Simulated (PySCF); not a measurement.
# What KT3 and PBE0 cost for C6H7NOS

C6H7NOS (SMILES CS(=O)c1ccccn1) has 16 atoms, and is taken here as neutral and with spin multiplicity 1. An NMR calculation at the PBE0/pcSseg-2 level (429 basis functions) needed 3.7 min in PySCF, on 2 threads of an Intel Xeon at 2.5 GHz. Every run below took under five minutes.

Neighbour distances include: S–O 1.48 Å, C–S 1.80 Å, C–N 1.32 to 1.33 Å, C–C 1.38 to 1.39 Å. NMR calculations, computed with PySCF 2.14.0 (with in-house routines). Settings: pcSseg-2 (429 functions); density fitting. Each one ran with 2 threads of an Intel Xeon at 2.5 GHz.

| Method | Mean C shielding (ppm) | Mean H shielding (ppm) | HOMO–LUMO gap (eV) | Wall time | Notes |
| --- | --- | --- | --- | --- | --- |
| KT3 | 60.8 | 26.02 | 3.34 | 3.8 min |  |
| B97-2 | 55.3 | 25.87 | 5.06 | 3.3 min |  |
| PBE0 | 53.3 | 25.71 | 5.35 | 3.7 min | also field gradients |
| ωB97X-D | 52.1 | 25.80 | 8.94 | 4.4 min |  |

At the same numerical settings on the same kind of machine, ωB97X-D took about 1.1 times as long as KT3. No ratio to KT3 is drawn for PBE0, since the runs differ in settings.

Times are wall-clock times, each measured once on a shared host, where other jobs can slow it. Results belong to these settings; their convergence is not shown here.
